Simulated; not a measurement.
# How long does HSE06 take for Li32GeF31?

The system is a supercell of composition Li32GeF31. A run at the HSE06 level (64 atoms, 1×1×1 shifted k mesh) took 12 s, on one NVIDIA GB200 GPU and 8 threads of an Arm Neoverse V2. Every run below took under a minute.

Cell: 64 atoms, edges of 8.015 Å, angles of 90°, 8.05 Å³ per atom. Single points with forces, populations and analysis of states, computed with an electronic-structure code. Settings: a 1×1×1 shifted k mesh; spin-polarised; symmetry off. Each one ran with one NVIDIA GB200 GPU and 8 threads of an Arm Neoverse V2.
- r²SCAN (plane waves to 500 eV with PAW): 3.2 s; gap 2.46 eV, largest force 0.041 eV/Å, net moment 3.00 μB
- HSE06 (plane waves to 420 eV with PAW): 12 s; gap 3.20 eV, largest force 0.062 eV/Å, net moment 3.00 μB

No ratio is drawn from the two times, since the runs differ in settings.

The HSE06 run was launched with `dft run in.yaml --threads 8 --pin off --max-ram 118750MiB --runs-dir r --events-out ev --progress --plain --backend cuda --devices 0, --max-vram 170GiB`.

Each time is the wall time of a single run on a host shared with other jobs, which makes it rough. Other jobs may have used the GPU too. The times of the program are those of a development build of December 2026. With spin, its times can include a search for a lower state. Gaps lie between the cell's highest filled and lowest empty level on the k mesh. The 1×1×1 mesh is coarse, and a denser one would cost more. The results hold for the settings shown, and need not be converged.
